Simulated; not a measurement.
# How long does CCSD(T) take for C3H7NO?

C3H7NO (SMILES C=C(O)NC) has 12 atoms, and is taken here as neutral and with spin multiplicity 1. A run at the CCSD(T)/def2-TZVPP level (253 basis functions) needed 4.2 min, on 4 threads of an Arm Neoverse N1. Every run below took under five minutes.

Neighbour distances include: C–O 1.36 Å, C–N 1.37 to 1.44 Å, C–C 1.34 Å, O–H 0.96 Å. Single points, computed with an electronic-structure code. Each run used 4 threads of an Arm Neoverse N1.

| Method | Basis | Energy (hartree) | Correlation energy (hartree) | HOMO–LUMO gap (eV) | Dipole (D) | Wall time | Notes |
| --- | --- | --- | --- | --- | --- | --- | --- |
| LDA | def2-TZVPP (253 functions) | −246.50034 | – | 4.84 | – | 1.9 s |  |
| revPBE-D4 | def2-TZVPP (253 functions) | −248.53734 | – | 4.81 | – | 3.1 s |  |
| B97M-V | def2-TZVPP (253 functions) | −248.55635 | – | 5.31 | – | 13 s |  |
| r²SCAN-D4 | def2-TZVPP (253 functions) | −248.44846 | – | 5.67 | 0.97 | 7.0 s | also forces |
| HSE06-D4 | def2-TZVPP (253 functions) | −248.29208 | – | 6.07 | – | 4.3 s |  |
| PBE0-D4 | def2-TZVPP (253 functions) | −248.30586 | – | 6.84 | – | 4.1 s |  |
| r²SCANh-D4 | def2-TZVPP (253 functions) | −248.43579 | – | 6.42 | – | 6.5 s |  |
| PBE-QIDH | def2-TZVPP (253 functions) | −248.26178 | – | – | – | 8.0 s | 5 frozen orbitals |
| MP2 | def2-QZVPP (495 functions) | −248.09533 | −1.01566 | – | – | 36 s | 5 frozen orbitals |
| RPA@PBE | def2-TZVPP (253 functions) | −248.53585 | −1.51972 | – | – | 8.0 s | 5 frozen orbitals |
| CCSD(T) | def2-TZVPP (253 functions) | −248.08984 | −1.02189 | – | – | 4.2 min | 5 frozen orbitals |

At the same numerical settings on the same kind of machine, PBE-QIDH/def2-TZVPP took about 4.3 times as long as LDA/def2-TZVPP, RPA@PBE/def2-TZVPP about 4.3 times and CCSD(T)/def2-TZVPP about 140 times. No ratio to LDA/def2-TZVPP is drawn for r²SCAN-D4/def2-TZVPP or MP2/def2-QZVPP, since the runs differ in settings.

Each time is the wall time of a single run on a host shared with other jobs, which makes it rough. The program was a development build of December 2026, and later builds may differ in speed. Unless noted, its times include a search for a lower state from other starts. The results hold for the settings shown, and need not be converged.
